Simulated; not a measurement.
# The cost of calculations on SrAgBi

The system is a crystal of composition SrAgBi. A relaxation of cell and atoms at the r²SCAN level (6 atoms, 4×4×2 k mesh) finished in 41 s, on 1 thread of an Arm Neoverse V2. Every run below took under five minutes.

Starting cell: 6 atoms, space group P6_3/mmc, edges of 4.915, 4.915 and 8.547 Å, angles of 90°, 90° and 120°, 29.80 Å³ per atom. Relaxation of cell and atoms, run with an electronic-structure code. Further output: fields on a grid. Settings: plane waves to 500 eV with PAW; a 4×4×2 k mesh; no spin polarisation. r²SCAN took 41 s on 1 thread of an Arm Neoverse V2. Result: relaxed volume 30.20 Å³/atom, no gap.

Starting cell: 6 atoms, space group P6_3/mmc, edges of 4.904, 4.904 and 8.748 Å, angles of 90°, 90° and 120°, 30.36 Å³ per atom. Relaxation of cell and atoms, run with an electronic-structure code. Settings: plane waves to 420 eV with PAW; a 12×12×4 k mesh; no spin polarisation. PBE took 4.7 min on 1 thread of an Intel Xeon at 2.5 GHz (Skylake/Cascade Lake). Result: relaxed volume 30.94 Å³/atom, gap 0.04 eV.

The r²SCAN run was launched with `dft run input.yaml --threads 1 --pin off --max-ram 2560MiB --backend cpu --events-out ev --progress --plain --runs-dir out`.

Each time is the wall time of a single run on a host shared with other jobs, which makes it rough. The program was a development build of December 2026, and later builds may differ in speed. Gaps are read on the k mesh, which can miss the band edges. Results belong to these settings; their convergence is not shown here.
